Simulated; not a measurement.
What PBE and CCSD(T) cost for CH3Na

CH3Na (SMILES [CH3][Na]) has 5 atoms, and is taken here as neutral and with spin multiplicity 3, which need not be its ground state. A run at the CCSD(T)/cc-pVTZ level (106 basis functions) finished in 24 s, on 1 thread of an AMD EPYC 9R45 (Zen 5). Every run below took under a minute.

Neighbour distances: Na–C 2.30 Å, C–H 1.09 Å. Single points, run with an electronic-structure code. Settings: cc-pVTZ (106 functions); unrestricted. Each run used 1 thread of an AMD EPYC 9R45 (Zen 5).

Method   Energy (hartree)  Correlation energy (hartree)  Wall time  Notes
PBE      −201.92600        –                             3.9 s
SVWN5    −200.85681        –                             2.1 s
r²SCAN   −202.05071        –                             7.5 s
HF       −201.40302        –                             1.6 s
B3LYP    −202.12498        –                             6.0 s
BHLYP    −202.07182        –                             6.0 s
PBE0     −201.95127        –                             4.8 s
MP2      −201.57573        −0.17271                      1.6 s      2 frozen orbitals
CCSD(T)  −201.60319        −0.20017                      24 s       2 frozen orbitals

No ratio to PBE is drawn for the higher levels, because of different settings or searches for a lower state. MP2 gives 86 % of the correlation energy of CCSD(T).

The CCSD(T) run was launched with:
    dft run run.yaml --threads 1 --pin off --max-ram 2610MiB --events-out events.jsonl --progress --plain --runs-dir runs

Each time is the wall time of a single run on a host shared with other jobs, which makes it rough. The times of the program are those of a development build of December 2026. Unless noted, its times include a search for a lower state from other starts. Results belong to these settings; their convergence is not shown here.
